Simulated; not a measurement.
# CH6AlBO: results and run times by method

CH6AlBO (SMILES CB[O][AlH2]) has 10 atoms, and is taken here as neutral and with spin multiplicity 3, which need not be its ground state. A run at the PBE0/def2-TZVPD level (211 basis functions) finished in 20 s, on 2 threads of an Arm Neoverse V1.

Neighbour distances include: Al–O 1.70 Å, B–O 1.34 Å, B–C 1.57 Å, Al–H 1.58 Å. Single point, run with an electronic-structure code. Settings: def2-TZVPD (211 functions); unrestricted. PBE0 took 20 s on 2 threads of an Arm Neoverse V1. Result: energy −383.88715 hartree.

Another geometry was used too. Neighbour distances include: Al–O 1.66 Å, B–O 1.34 Å, B–C 1.58 Å, Al–H 1.53 Å. Single point, run with an electronic-structure code. Settings: def2-SVP (90 functions); unrestricted; no search from other starts. r²SCAN-D4 took 2.7 s on 2 threads of an Arm Neoverse V1. Result: energy −383.84312 hartree.

The PBE0/def2-TZVPD run was launched with `dft run input.yaml --threads 2 --pin off --max-ram 4350MiB --events-out events.jsonl --progress --plain --runs-dir runs`.

Times are wall-clock times, each measured once on a shared host, where other jobs can slow it. The times of the program are those of a development build of December 2026. Unless noted, its times include a search for a lower state from other starts. Results belong to these settings; their convergence is not shown here.
